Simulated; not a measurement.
# The cost of calculations on C2H8GeOSi

C2H8GeOSi (SMILES C=[CH][GeH]([OH])[SiH3]) has 13 atoms, and is taken here as neutral and with spin multiplicity 1. A run at the CCSD(T)/def2-SVP level (132 basis functions) took 31 s, on 2 threads of an Arm Neoverse V1. Every run below took under a minute.

Neighbour distances include: Ge–Si 2.40 Å, Ge–O 1.80 Å, Ge–C 1.94 Å, C–C 1.34 Å. Single points, computed with an electronic-structure code. Each run used 2 threads of an Arm Neoverse V1.

| Method | Basis | Energy (hartree) | Correlation energy (hartree) | Wall time | Notes |
| --- | --- | --- | --- | --- | --- |
| MP2 | def2-TZVPP (295 functions) | −2520.58124 | −0.95273 | 12 s | 17 frozen orbitals |
| CCSD(T) | def2-SVP (132 functions) | −2519.93925 | −0.86533 | 31 s | 17 frozen orbitals |

No ratio is drawn from the two times, since the runs differ in settings.

Another geometry was used too. Neighbour distances include: Ge–Si 2.36 Å, Ge–O 1.77 Å, Ge–C 1.96 Å, C–C 1.32 Å. Single point, computed with an electronic-structure code. Settings: def2-SVP (132 functions); no search from other starts. r²SCAN-D4 took 3.0 s on 2 threads of an Arm Neoverse V1. Result: energy −2522.13735 hartree, HOMO–LUMO gap 5.44 eV.

The CCSD(T)/def2-SVP run was launched with `dft run input.yaml --threads 2 --pin off --max-ram 5220MiB --events-out events.jsonl --progress --plain --runs-dir runs`.

Times are wall-clock times, each measured once on a host shared with other jobs, which makes it rough. The program was a development build of December 2026, and later builds may differ in speed. Unless noted, its times include a search for a lower state from other starts. The results hold for the settings shown, and need not be converged.
